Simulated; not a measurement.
# Ga2H4S2F2: results and run times by method

Ga2H4S2F2 has 10 atoms, and is taken here as neutral and with spin multiplicity 1. A run at the r²SCAN-D4/def2-SVP level (148 basis functions) took 3.6 s, on 2 threads of an Arm Neoverse V2.

Neighbour distances include: Ga–Ga 2.99 Å, Ga–S 2.22 to 2.62 Å, Ga–F 1.75 to 1.91 Å, Ga–H 1.53 to 1.54 Å. Single points, computed with an electronic-structure code. Hardware for each run: 2 threads of an Arm Neoverse V2.
- r²SCAN-D4 (def2-SVP, 148 functions; no search from other starts): 3.6 s; energy −4847.31061 hartree, HOMO–LUMO gap 4.89 eV
- HF (STO-3G, 68 functions): 0.66 s; energy −4786.60076 hartree

No cost ratio is given, since the runs differ in settings.

The r²SCAN-D4/def2-SVP run was launched with `dft run input.yaml --threads 2 --pin off --max-ram 6090MiB --events-out events.jsonl --progress --plain --runs-dir runs`.

Each time is the wall time of a single run on a host shared with other jobs, which makes it rough. The program was a development build of December 2026, and later builds may differ in speed. Unless noted, its times include a search for a lower state from other starts. Results belong to these settings; their convergence is not shown here.
